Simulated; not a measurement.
# Pd3Al: results and run times by method

The system is a crystal of composition Pd3Al. A run at the r²SCAN level (4 atoms, 16×16×8 k mesh) took 74 s, on 1 thread of an Intel Xeon 6975P-C (Granite Rapids). Every run below took under five minutes.

Cell: 4 atoms, space group P4/mmm, edges of 2.916, 2.916 and 6.989 Å, angles of 90°, 14.86 Å³ per atom. Single points with forces, stress, bands on a path, DOS, Bader charges, populations and fields on a grid, computed with an electronic-structure code. Settings: a 16×16×8 k mesh; no spin polarisation. Hardware for each run: 1 thread of an Intel Xeon 6975P-C (Granite Rapids).
- PBE (plane waves to 420 eV with PAW): 43 s; no gap, pressure 0.0 GPa, largest force 0.002 eV/Å
- r²SCAN (plane waves to 500 eV with PAW): 74 s; no gap, pressure −4.3 GPa, largest force 0.033 eV/Å

No ratio is drawn from the two times, since the runs differ in settings.

The r²SCAN run was launched with `dft run input.yaml --threads 1 --pin off --max-ram 2560MiB --backend cpu --events-out ev --progress --plain --runs-dir out`.

Times are wall-clock times, each measured once on a shared host, where other jobs can slow it. The program was a development build of December 2026, and later builds may differ in speed. Results belong to these settings; their convergence is not shown here.
